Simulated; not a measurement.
# The cost of calculations on Rb2Sn2O3

The system is a crystal of composition Rb2Sn2O3. A relaxation of cell and atoms at the r²SCAN level (7 atoms, 6×6×6 k mesh) finished in 2.3 min, on 1 thread of an Arm Neoverse V2. Every run below took under five minutes.

Starting cell: 7 atoms, space group R-3m, edges of 6.245 Å, angles of 59.8°, 24.50 Å³ per atom. Relaxations of cell and atoms, run with an electronic-structure code. Settings: a 6×6×6 k mesh; no spin polarisation. Each one ran with 1 thread of an Arm Neoverse V2.

| Method | Basis | Relaxed volume (Å³/atom) | Gap (eV) | Wall time |
| --- | --- | --- | --- | --- |
| PBE | PAW, 420 eV | 24.61 | 1.24 | 41 s |
| r²SCAN | PAW, 500 eV | 23.28 | 1.37 | 2.3 min |

No ratio is drawn from the two times, since the runs differ in settings.

The r²SCAN run was launched with `dft run input.yaml --threads 1 --pin off --max-ram 2560MiB --backend cpu --events-out ev --progress --plain --runs-dir out`.

Times are wall-clock times, each measured once on a shared host, where other jobs can slow it. The times of the program are those of a development build of December 2026. Gaps are read on the k mesh, which can miss the band edges. The results hold for the settings shown, and need not be converged.
